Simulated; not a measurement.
# C2H7GaSi at 2 levels of theory: results, times and hardware

C2H7GaSi (SMILES C[CH]([SiH3])[Ga]) has 11 atoms, and is taken here as neutral and with spin multiplicity 1. A run at the r²SCAN-D4/def2-SVP level (113 basis functions) took 2.8 s, on 2 threads of an Arm Neoverse V1. Every run below took under ten seconds.

Neighbour distances include: Ga–C 2.17 Å, Si–C 1.89 Å, C–C 1.54 Å, Si–H 1.47 to 1.48 Å. Single points, run with an electronic-structure code. Hardware for each run: 2 threads of an Arm Neoverse V1.

| Method | Basis | Energy (hartree) | Wall time | Notes |
| --- | --- | --- | --- | --- |
| r²SCAN-D4 | def2-SVP (113 functions) | −2294.25650 | 2.8 s | no search from other starts |
| HF | STO-3G (44 functions) | −2265.29952 | 1.1 s |  |

No cost ratio is given, since the runs differ in settings.

The r²SCAN-D4/def2-SVP run was launched with `dft run input.yaml --threads 2 --pin off --max-ram 4350MiB --events-out events.jsonl --progress --plain --runs-dir runs`.

Each time is the wall time of a single run on a shared host, where other jobs can slow it. The program was a development build of December 2026, and later builds may differ in speed. Unless noted, its times include a search for a lower state from other starts. Results belong to these settings; their convergence is not shown here.
